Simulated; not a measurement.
# Timings for CH7Si2: PBE, CCSD(T) and more

CH7Si2 (SMILES [CH2-][SiH2][SiH3]) has 10 atoms, and is taken here with a charge of −1 and with spin multiplicity 1. A run at the CCSD(T)/def2-TZVPPD level (252 basis functions) took 11 min, on 2 threads of an Arm Neoverse V1.

Neighbour distances: Si–Si 2.36 Å, Si–C 1.77 Å, Si–H 1.50 to 1.54 Å, C–H 1.09 Å. Single points, run with an electronic-structure code. Settings: def2-TZVPPD (252 functions). Hardware for each run: 2 threads of an Arm Neoverse V1.
- PBE-D4: 3.8 s; energy −620.94934 hartree
- r²SCAN-D4: 7.5 s; energy −621.22711 hartree
- B3LYP-D4: 5.5 s; energy −621.37540 hartree
- PBE0-D4: 4.9 s; energy −621.01409 hartree, HOMO–LUMO gap 3.54 eV
- ωB97M-V: 17 s; energy −621.22129 hartree
- CCSD(T) (11 frozen orbitals): 11 min; energy −620.31923 hartree, correlation energy −0.53294 hartree

On like hardware and at like settings, r²SCAN-D4 took about 2.0 times as long as PBE-D4, ωB97M-V about 4.4 times and CCSD(T) about 180 times. The highest filled level lies above zero in at least one run, where the extra charge is then held only by the finite basis.

The CCSD(T) run was launched with `dft run in.yaml --threads 2 --pin off --events-out ev --progress --plain --max-ram 4352MiB`.

Each time is the wall time of a single run on a host shared with other jobs, which makes it rough. The program was a development build of December 2026, and later builds may differ in speed. Unless noted, its times include a search for a lower state from other starts. Results belong to these settings; their convergence is not shown here.
